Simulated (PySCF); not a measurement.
# C7H13O: results and run times by method

C7H13O (SMILES CC([O-])C1CCCC1) has 21 atoms, and is taken here with a charge of −1 and with spin multiplicity 1. A run at the HSE06/ma-def2-SVP level (209 basis functions) finished in 38 s in PySCF, on 1 thread of an Arm Neoverse V1. Every run below took under a minute.

Neighbour distances: C–O 1.30 Å, C–C 1.52 to 1.59 Å, C–H 1.09 to 1.16 Å. NMR calculation with field gradients and a triplet excitation, run with PySCF 2.14.0 (with in-house routines). Settings: pcSseg-1 (201 functions); density fitting. PBE0 took 52 s on 1 thread of an Intel Xeon Platinum 8488C (Sapphire Rapids). Result: mean C shielding 145.0 ppm, mean H shielding 30.09 ppm, HOMO–LUMO gap 4.75 eV.

Another geometry was used too. Neighbour distances: C–O 1.33 Å, C–C 1.53 to 1.57 Å, C–H 1.10 to 1.15 Å. Single point, run with PySCF 2.14.0 (with in-house routines). Settings: ma-def2-SVP (209 functions); density fitting. HSE06 took 38 s on 1 thread of an Arm Neoverse V1. Result: energy −349.16918 hartree, HOMO–LUMO gap 2.90 eV.

The highest filled level lies above zero in at least one run, where the extra charge is then held only by the finite basis.

Times are wall-clock times, each measured once on a shared host, where other jobs can slow it. Results belong to these settings; their convergence is not shown here.
